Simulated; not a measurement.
# What PBE and PBE0 cost for C3H12NO3SiTa

C3H12NO3SiTa has 21 atoms, and is taken here with a charge of +1 and with spin multiplicity 2. A run at the PBE0-D4/def2-TZVP level (366 basis functions) took 3.8 min, on 4 threads of an Arm Neoverse V1. Every run below took under five minutes.

Neighbour distances include: Ta–O 1.91 Å, Ta–N 1.78 Å, Si–N 1.74 Å, Si–C 1.88 Å. Single points, computed with an electronic-structure code. Settings: def2-TZVP (366 functions); unrestricted; no search from other starts; core potential. Each one ran with 4 threads of an Arm Neoverse V1.

| Method | Energy (hartree) | Wall time | Notes |
| --- | --- | --- | --- |
| PBE-D4 | −748.06871 | 38 s | started from an earlier run |
| r²SCAN-D4 | −748.43757 | 85 s | started from an earlier run |
| PBE0-D4 | −748.05272 | 3.8 min |  |

No ratio to PBE-D4 is drawn for r²SCAN-D4 or PBE0-D4, because of different settings or a start from an earlier run.

The PBE0-D4 run was launched with `dft run in.yaml --threads 4 --pin off --events-out ev --progress --plain --max-ram 6963MiB`.

Times are wall-clock times, each measured once on a host shared with other jobs, which makes it rough. The program was a development build of December 2026, and later builds may differ in speed. The results hold for the settings shown, and need not be converged.
